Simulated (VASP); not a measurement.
# The cost of calculations on TaAgBr3

The system is a crystal of composition TaAgBr3. A run at the PBE0 level (10 atoms, 2×2×2 k mesh) needed 61 min in VASP, with 1 MPI rank on an Intel Xeon (Emerald Rapids).

Cell: 10 atoms, space group R3c, edges of 7.169, 7.169 and 7.231 Å, angles of 119.7°, 90° and 120°, 26.39 Å³ per atom. Single points with forces and stress, computed with VASP 6.6.1. Settings: no spin polarisation.
- PBE (plane waves to 520 eV with PAW (Ag, Br, Ta_pv); 4×4×4 mesh): 2.0 min with 1 MPI rank on an Intel Xeon Platinum 8488C (Sapphire Rapids); no gap, pressure 1.6 GPa, largest force 0.909 eV/Å
- PBE0 (plane waves to 400 eV with PAW (Ag, Br, Ta_pv); 2×2×2 mesh; PRECFOCK = Fast): 61 min with 1 MPI rank on an Intel Xeon (Emerald Rapids); no gap, pressure −0.7 GPa, largest force 0.847 eV/Å

No ratio is drawn from the two times, since the runs differ in hardware and settings. The forces show that the atoms are well away from equilibrium. The time of PBE0 includes a first step with PBE, which took 56 s.

Each step of the PBE0 run was launched with `mpirun -np 1 vasp_std > vasp.out`.

Each time is the wall time of a single run on a shared host, where other jobs can slow it. The 2×2×2 mesh is coarse, and a denser one would cost more. The results hold for the settings shown, and need not be converged.
